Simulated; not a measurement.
CH4BeSn at 2 levels of theory: results, times and hardware

CH4BeSn has 7 atoms, and is taken here as neutral and with spin multiplicity 1. A run at the r²SCAN-D4/def2-SVP level (69 basis functions) finished in 3.6 s, on 1 thread of an AMD EPYC (Zen 3). Every run below took under ten seconds.

Neighbour distances: Sn–C 2.01 Å, Be–C 1.68 Å, C–H 1.09 Å, Be–H 1.28 Å. No bond of normal length joins CH2BeSn, H and H, which come within 0.79 Å. Single points, run with an electronic-structure code. Each one ran with 1 thread of an AMD EPYC (Zen 3).

Method     Basis                    Energy (hartree)  Wall time  Notes
r²SCAN-D4  def2-SVP (69 functions)  −269.45192        3.6 s      no search from other starts; core potential
HF         STO-3G (41 functions)    −6017.31055       1.4 s

No ratio is drawn from the two times, since the runs differ in settings.

The r²SCAN-D4/def2-SVP run was launched with:
    dft run input.yaml --threads 1 --pin off --max-ram 2610MiB --events-out events.jsonl --progress --plain --runs-dir runs

Times are wall-clock times, each measured once on a shared host, where other jobs can slow it. The program was a development build of December 2026, and later builds may differ in speed. Unless noted, its times include a search for a lower state from other starts. The results hold for the settings shown, and need not be converged.
